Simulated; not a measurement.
What PBE and CCSD(T) cost for C2H6ClO

C2H6ClO (SMILES CCO.[Cl-]) has 10 atoms, and is taken here with a charge of −1 and with spin multiplicity 1. A run at the CCSD(T)/def2-TZVPPD level (267 basis functions) finished in 44 s, on 4 threads of an Intel Xeon 6975P-C (Granite Rapids).

Neighbour distances: C–O 1.40 Å, C–C 1.52 Å, O–H 0.99 Å, C–H 1.09 to 1.10 Å. No bond of normal length joins Cl and C2H6O, which come within 2.08 Å. Single points, computed with an electronic-structure code. Hardware for each run: 4 threads of an Intel Xeon 6975P-C (Granite Rapids).

Method     Basis                        Energy (hartree)  Correlation energy (hartree)  Wall time  Notes
BLYP-D4    def2-TZVPPD (267 functions)  −615.36457        –                             1.3 s
PBE-D4     def2-TZVPPD (267 functions)  −615.03783        –                             1.1 s
B97M-V     def2-TZVPPD (267 functions)  −615.27172        –                             3.7 s
r²SCAN-D4  def2-TZVPPD (267 functions)  −615.29558        –                             2.1 s
HF         STO-3G (30 functions)        −606.64390        –                             0.10 s
B3LYP-D4   def2-TZVPPD (267 functions)  −615.45149        –                             1.6 s
HSE06-D4   def2-TZVPPD (267 functions)  −615.06997        –                             1.8 s
ωB97M-V    def2-TZVPPD (267 functions)  −615.31659        –                             3.8 s
B2PLYP     def2-TZVPPD (267 functions)  −615.15897        –                             3.2 s      8 frozen orbitals
MP2        def2-QZVPPD (469 functions)  −614.62902        −0.87806                      15 s       8 frozen orbitals
CCSD(T)    def2-TZVPPD (267 functions)  −614.62577        −0.89357                      44 s       8 frozen orbitals

On like hardware and at like settings, ωB97M-V/def2-TZVPPD took about 3.5 times as long as PBE-D4/def2-TZVPPD, B2PLYP/def2-TZVPPD about 2.9 times and CCSD(T)/def2-TZVPPD about 40 times. No ratio to PBE-D4/def2-TZVPPD is drawn for MP2/def2-QZVPPD, since the runs differ in settings.

The CCSD(T)/def2-TZVPPD run was launched with:
    dft run in.yaml --threads 4 --pin off --events-out ev --progress --plain --max-ram 9574MiB

Each time is the wall time of a single run on a host shared with other jobs, which makes it rough. The program was a development build of December 2026, and later builds may differ in speed. Unless noted, its times include a search for a lower state from other starts. Results belong to these settings; their convergence is not shown here.
